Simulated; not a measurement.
# How long does CCSD(T) take for SiH2SeO?

SiH2SeO has 5 atoms, and is taken here as neutral and with spin multiplicity 1. A run at the CCSD(T)/def2-TZVPP level (149 basis functions) took 36 s, on 2 threads of an Arm Neoverse V1. Every run below took under a minute.

Neighbour distances include: Si–Se 2.38 Å, Se–O 1.93 Å, Si–O 1.91 Å, Si–H 1.53 Å. Single points, run with an electronic-structure code. Settings: def2-TZVPP (149 functions). Each run used 2 threads of an Arm Neoverse V1.
- PBE-D4: 1.8 s; energy −2766.89003 hartree
- r²SCAN-D4: 4.2 s; energy −2767.38985 hartree
- B3LYP-D4: 2.6 s; energy −2767.53170 hartree
- PBE0-D4: 2.6 s; energy −2766.98383 hartree, HOMO–LUMO gap 3.65 eV
- ωB97M-V: 11 s; energy −2767.29465 hartree
- CCSD(T) (15 frozen orbitals): 36 s; energy −2765.45805 hartree, correlation energy −0.66823 hartree

At the same numerical settings on the same kind of machine, r²SCAN-D4 took about 2.3 times as long as PBE-D4, ωB97M-V about 5.8 times and CCSD(T) about 20 times.

The CCSD(T) run was launched with `dft run in.yaml --threads 2 --pin off --events-out ev --progress --plain --max-ram 4352MiB`.

Each time is the wall time of a single run on a host shared with other jobs, which makes it rough. The times of the program are those of a development build of December 2026. Unless noted, its times include a search for a lower state from other starts. Results belong to these settings; their convergence is not shown here.
